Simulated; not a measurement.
# Timings for GaBH2OCl: r²SCAN, CCSD(T) and more

GaBH2OCl has 6 atoms, and is taken here with a charge of +1 and with spin multiplicity 1. A run at the CCSD(T)/def2-TZVP level (159 basis functions) finished in 29 s, on 2 threads of an Intel Xeon Platinum 8488C (Sapphire Rapids). Every run below took under a minute.

Neighbour distances include: Ga–Cl 2.77 Å, B–Cl 1.86 Å, B–O 1.31 Å, O–H 0.97 Å. Single points, run with an electronic-structure code. Each one ran with 2 threads of an Intel Xeon Platinum 8488C (Sapphire Rapids).
- PBE0 (def2-TZVPD, 195 functions; also forces): 6.6 s; energy −2485.71205 hartree, HOMO–LUMO gap 6.69 eV
- CCSD(T) (def2-TZVP, 159 functions; 16 frozen orbitals): 29 s; energy −2484.14773 hartree, correlation energy −0.75117 hartree

No ratio is drawn from the two times, since the runs differ in settings.

Another geometry was used too. Neighbour distances include: Ga–Cl 2.38 Å, B–Cl 1.81 Å, B–O 1.28 Å, O–H 0.96 Å. Single point, run with an electronic-structure code. Settings: def2-SVP (88 functions); no search from other starts. r²SCAN-D4 took 1.4 s on 2 threads of an Intel Xeon Platinum 8488C (Sapphire Rapids). Result: energy −2485.60094 hartree, HOMO–LUMO gap 5.37 eV.

The CCSD(T)/def2-TZVP run was launched with `dft run input.yaml --threads 2 --pin off --max-ram 4350MiB --events-out events.jsonl --progress --plain --runs-dir runs`.

Times are wall-clock times, each measured once on a host shared with other jobs, which makes it rough. The program was a development build of December 2026, and later builds may differ in speed. Unless noted, its times include a search for a lower state from other starts. The results hold for the settings shown, and need not be converged.
